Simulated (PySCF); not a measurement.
# What B97-D and PBE0 cost for C7H5F3

C7H5F3 (SMILES C#CC=C(C=C)C(F)(F)F) has 15 atoms, and is taken here as neutral and with spin multiplicity 1. An NMR calculation at the PBE0/pcSseg-1 level (195 basis functions) took 35 s in PySCF, on 1 thread of an Arm Neoverse V2. Every run below took under a minute.

Neighbour distances: C–F 1.34 to 1.35 Å, C–C 1.20 to 1.51 Å, C–H 1.05 to 1.08 Å. NMR calculations, computed with PySCF 2.14.0 (with in-house routines). Settings: density fitting. Each one ran with 1 thread of an Arm Neoverse V2.

| Method | Basis | Mean C shielding (ppm) | Mean H shielding (ppm) | HOMO–LUMO gap (eV) | Wall time | Notes |
| --- | --- | --- | --- | --- | --- | --- |
| B97-D | 6-31++G** (210 functions) | 83.1 | 26.39 | 3.15 | 47 s |  |
| PBE0 | pcSseg-1 (195 functions) | 63.5 | 26.07 | 4.92 | 35 s | also field gradients and a triplet excitation |

No ratio is drawn from the two times, since the runs differ in settings.

Each time is the wall time of a single run on a host shared with other jobs, which makes it rough. Results belong to these settings; their convergence is not shown here.
